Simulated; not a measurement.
# Timings for BSiNH5: PBE, CCSD(T) and more

BSiNH5 has 8 atoms, and is taken here as neutral and with spin multiplicity 2. A run at the CCSD(T)/def2-TZVPP level (174 basis functions) needed 82 s, on 2 threads of an Arm Neoverse V1. Every run below took under five minutes.

Neighbour distances include: B–Si 1.98 Å, B–N 1.39 Å, Si–H 1.48 to 1.49 Å, N–H 1.01 Å. Single points, run with an electronic-structure code. Settings: def2-TZVPP (174 functions); unrestricted. Each one ran with 2 threads of an Arm Neoverse V1.
- PBE-D4: 2.6 s; energy −371.86495 hartree
- r²SCAN-D4: 5.5 s; energy −372.05120 hartree
- B3LYP-D4: 3.7 s; energy −372.16577 hartree
- PBE0-D4: 3.8 s; energy −371.90473 hartree
- ωB97M-V: 12 s; energy −372.05455 hartree
- CCSD(T) (7 frozen orbitals): 82 s; energy −371.49575 hartree, correlation energy −0.48241 hartree

No ratio to PBE-D4 is drawn for the higher levels, because of different settings or searches for a lower state.

The CCSD(T) run was launched with `dft run in.yaml --threads 2 --pin off --events-out ev --progress --plain --max-ram 4352MiB`.

Times are wall-clock times, each measured once on a shared host, where other jobs can slow it. The times of the program are those of a development build of December 2026. Unless noted, its times include a search for a lower state from other starts. The results hold for the settings shown, and need not be converged.
